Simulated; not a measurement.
# How long does CCSD(T) take for CH6Si2?

CH6Si2 has 9 atoms, and is taken here as neutral and with spin multiplicity 1. A run at the CCSD(T)/def2-TZVPP level (199 basis functions) took 61 s, on 2 threads of an Arm Neoverse N1. Every run below took under five minutes.

Neighbour distances: Si–C 1.70 to 1.84 Å, Si–H 1.48 to 1.49 Å, C–H 1.09 Å. Single points, computed with an electronic-structure code. Settings: def2-TZVPP (199 functions). Hardware for each run: 2 threads of an Arm Neoverse N1.

| Method | Energy (hartree) | Correlation energy (hartree) | HOMO–LUMO gap (eV) | Wall time | Notes |
| --- | --- | --- | --- | --- | --- |
| PBE-D4 | −620.31534 | – | – | 3.4 s |  |
| r²SCAN-D4 | −620.59475 | – | – | 7.0 s |  |
| B3LYP-D4 | −620.73703 | – | – | 3.9 s |  |
| PBE0-D4 | −620.37955 | – | 5.23 | 4.5 s |  |
| ωB97M-V | −620.59678 | – | – | 15 s |  |
| CCSD(T) | −619.68944 | −0.48483 | – | 61 s | 11 frozen orbitals |

At the same numerical settings on the same kind of machine, r²SCAN-D4 took about 2.1 times as long as PBE-D4, ωB97M-V about 4.3 times and CCSD(T) about 18 times.

The CCSD(T) run was launched with `dft run in.yaml --threads 2 --pin off --events-out ev --progress --plain --max-ram 4352MiB`.

Times are wall-clock times, each measured once on a host shared with other jobs, which makes it rough. The times of the program are those of a development build of December 2026. Unless noted, its times include a search for a lower state from other starts. Results belong to these settings; their convergence is not shown here.
